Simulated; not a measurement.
# How long does CCSD(T) take for C2H9N2Nb?

C2H9N2Nb (SMILES [CH3][Nb]([CH3])(=[NH])[NH2]) has 14 atoms, and is taken here as neutral and with spin multiplicity 3, which need not be its ground state. A run at the CCSD(T)/def2-SVP level (132 basis functions) needed 4.9 min, on 2 threads of an Arm Neoverse V2.

Neighbour distances: Nb–N 1.76 to 1.99 Å, Nb–C 2.32 to 2.36 Å, N–H 1.02 Å, C–H 1.09 to 1.11 Å. Single points, run with an electronic-structure code. Settings: unrestricted; core potential. Each run used 2 threads of an Arm Neoverse V2.

| Method | Basis | Energy (hartree) | Correlation energy (hartree) | Wall time | Notes |
| --- | --- | --- | --- | --- | --- |
| MP2 | def2-TZVPP (306 functions) | −247.50277 | −1.24094 | 60 s | 4 frozen orbitals |
| CCSD(T) | def2-SVP (132 functions) | −247.05165 | −1.03443 | 4.9 min | 4 frozen orbitals |

No cost ratio is given, since the runs differ in settings.

Another geometry was used too. Neighbour distances: Nb–N 1.74 to 1.97 Å, Nb–C 2.17 Å, N–H 1.01 to 1.02 Å, C–H 1.10 to 1.11 Å. Single point, run with an electronic-structure code. Settings: def2-SVPD (186 functions); unrestricted; core potential. PBE0 took 41 s on 2 threads of an Arm Neoverse V2. Result: energy −247.64474 hartree.

Another geometry was used too. Neighbour distances: Nb–N 1.78 to 1.97 Å, Nb–C 2.36 to 2.44 Å, N–H 1.02 Å, C–H 1.09 Å. Single point, computed with an electronic-structure code. Settings: def2-SVP (132 functions); unrestricted; no search from other starts; core potential. r²SCAN-D4 took 9.6 s on 2 threads of an Arm Neoverse V2. Result: energy −247.81761 hartree.

The CCSD(T)/def2-SVP run was launched with `dft run input.yaml --threads 2 --pin off --max-ram 6090MiB --events-out events.jsonl --progress --plain --runs-dir runs`.

Each time is the wall time of a single run on a shared host, where other jobs can slow it. The times of the program are those of a development build of December 2026. Unless noted, its times include a search for a lower state from other starts. Results belong to these settings; their convergence is not shown here.
